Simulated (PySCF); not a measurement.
# C6H9OP2 at 2 levels of theory: results, times and hardware

C6H9OP2 (SMILES COc1[p-]c(C)pc1C) has 18 atoms, and is taken here with a charge of −1 and with spin multiplicity 1. An NMR calculation at the PBE0/pcSseg-1 level (212 basis functions) took 35 s in PySCF, on 1 thread of an Arm Neoverse V1.

Neighbour distances: C–P 1.74 to 1.78 Å, C–O 1.38 to 1.39 Å, C–C 1.39 to 1.51 Å, C–H 1.10 to 1.11 Å. TDDFT calculation with polarisability, computed with PySCF 2.14.0 (with in-house routines). Settings: def2-SVPD (263 functions); density fitting; continuum solvent, benzene. CAM-B3LYP (6 singlets) took 68 s on 1 thread of an Arm Neoverse V1. Result: lowest singlet excitation 4.18 eV, HOMO–LUMO gap 6.92 eV.

The geometry is the same as above. NMR calculation, computed with PySCF 2.14.0 (with in-house routines). Settings: pcSseg-1 (212 functions); density fitting; continuum solvent, dimethylsulfoxide. PBE0 took 35 s on 1 thread of an Arm Neoverse V1. Result: mean C shielding 85.4 ppm, mean H shielding 28.24 ppm, HOMO–LUMO gap 4.96 eV.

Each time is the wall time of a single run on a shared host, where other jobs can slow it. The results hold for the settings shown, and need not be converged.
